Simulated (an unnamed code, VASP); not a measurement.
# NH4Br: results and run times by method

The system is a crystal of composition NH4Br. A relaxation of cell and atoms at the r²SCAN+rVV10 level (6 atoms, 8×8×8 k mesh) needed 36 s in the unnamed code, on 2 threads of an Arm Neoverse V1.

Starting cell: 6 atoms, space group R-3m, edges of 6.059 Å, angles of 29.3°, 7.86 Å³ per atom. Relaxation of cell and atoms, computed with the unnamed code. Settings: plane waves to 500 eV with PAW; an 8×8×8 k mesh; no spin polarisation. r²SCAN+rVV10 took 36 s on 2 threads of an Arm Neoverse V1. Result: relaxed volume 8.11 Å³/atom, no gap.

Another cell: 6 atoms, space group R-3m, edges of 6.058 Å, angles of 29.3°, 7.86 Å³ per atom. Single point with forces and stress, computed with VASP 6.6.1. Settings: plane waves to 600 eV with PAW (Br, H, N); an 8×8×8 k mesh; no spin polarisation; PBEsol with 1 MPI rank on an Intel Xeon. Result: no gap, pressure −0.1 GPa.

The r²SCAN+rVV10 run was launched with `dft run input.yaml --threads 2 --pin off --max-ram 2211MiB --backend cpu --events-out ev --progress --plain --runs-dir out`.

Each time is the wall time of a single run on a host shared with other jobs, which makes it rough. The times of the unnamed code are those of a development build of December 2026. Results belong to these settings; their convergence is not shown here.
